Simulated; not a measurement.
# How long does r²SCAN take for MoSn2?

The system is a crystal of composition MoSn2. A run at the r²SCAN level (6 atoms, 8×8×8 k mesh) took 2.0 min, on 1 thread of an AMD EPYC (Zen 3). Every run below took under five minutes.

Cell: 6 atoms, space group I4/mcm, edges of 5.542 Å, angles of 103.9°, 103.9° and 121.2°, 21.14 Å³ per atom. Single points with forces and stress, computed with an electronic-structure code. Settings: an 8×8×8 k mesh; no spin polarisation. Hardware for each run: 1 thread of an AMD EPYC (Zen 3).

| Method | Basis | Gap (eV) | Pressure (GPa) | Largest force (eV/Å) | Wall time | Notes |
| --- | --- | --- | --- | --- | --- | --- |
| PBE | PAW, 420 eV | none | 0.0 | 0.004 | 4.7 min | also bands on a path, DOS, Bader charges, populations and fields on a grid |
| r²SCAN | PAW, 500 eV | none | −2.1 | 0.019 | 2.0 min |  |

No cost ratio is given, since the runs differ in settings.

The r²SCAN run was launched with `dft run input.yaml --threads 1 --pin off --max-ram 2560MiB --backend cpu --events-out ev --progress --plain --runs-dir out`.

Each time is the wall time of a single run on a host shared with other jobs, which makes it rough. The times of the program are those of a development build of December 2026. The results hold for the settings shown, and need not be converged.
